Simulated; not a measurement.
# TiH4S3O at 2 levels of theory: results, times and hardware

TiH4S3O has 9 atoms, and is taken here as neutral and with spin multiplicity 3, which need not be its ground state. A run at the PBE0/def2-SVPD level (170 basis functions) took 30 s, on 2 threads of an Intel Xeon 6975P-C (Granite Rapids). Every run below took under a minute.

Neighbour distances: Ti–S 2.27 to 2.28 Å, Ti–O 1.74 Å, S–H 1.36 Å, O–H 0.96 Å. Single point, run with an electronic-structure code. Settings: def2-SVPD (170 functions); unrestricted. PBE0 took 30 s on 2 threads of an Intel Xeon 6975P-C (Granite Rapids). Result: energy −2120.53417 hartree.

Another geometry was used too. Neighbour distances: Ti–S 2.28 to 2.29 Å, Ti–O 1.75 Å, S–H 1.36 Å, O–H 0.97 Å. Single point, run with an electronic-structure code. Settings: def2-SVP (119 functions); unrestricted; no search from other starts. r²SCAN-D4 took 5.1 s on 2 threads of an Intel Xeon 6975P-C (Granite Rapids). Result: energy −2121.08044 hartree.

The PBE0/def2-SVPD run was launched with `dft run input.yaml --threads 2 --pin off --max-ram 5220MiB --events-out events.jsonl --progress --plain --runs-dir runs`.

Each time is the wall time of a single run on a shared host, where other jobs can slow it. The program was a development build of December 2026, and later builds may differ in speed. Unless noted, its times include a search for a lower state from other starts. The results hold for the settings shown, and need not be converged.
